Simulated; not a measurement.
# C5H9N2O: results and run times by method

C5H9N2O (SMILES Cc1c(N)oc[n+]1C) has 17 atoms, and is taken here with a charge of +1 and with spin multiplicity 1. A run at the r²SCAN-D4/def2-SVP level (157 basis functions) took 1.6 s, on 4 threads of an Arm Neoverse V2. Every run below took under ten seconds.

Neighbour distances include: C–O 1.32 to 1.35 Å, C–N 1.32 to 1.44 Å, C–C 1.38 to 1.48 Å, N–H 1.00 to 1.01 Å. Single points, computed with an electronic-structure code. Each run used 4 threads of an Arm Neoverse V2.

| Method | Basis | Energy (hartree) | Wall time | Notes |
| --- | --- | --- | --- | --- |
| r²SCAN-D4 | def2-SVP (157 functions) | −379.94748 | 1.6 s | no search from other starts |
| HF | STO-3G (49 functions) | −373.43205 | 0.18 s |  |

No cost ratio is given, since the runs differ in settings.

The r²SCAN-D4/def2-SVP run was launched with `dft run input.yaml --threads 4 --pin off --max-ram 7830MiB --events-out events.jsonl --progress --plain --runs-dir runs`.

Times are wall-clock times, each measured once on a shared host, where other jobs can slow it. The times of the program are those of a development build of December 2026. Unless noted, its times include a search for a lower state from other starts. The results hold for the settings shown, and need not be converged.
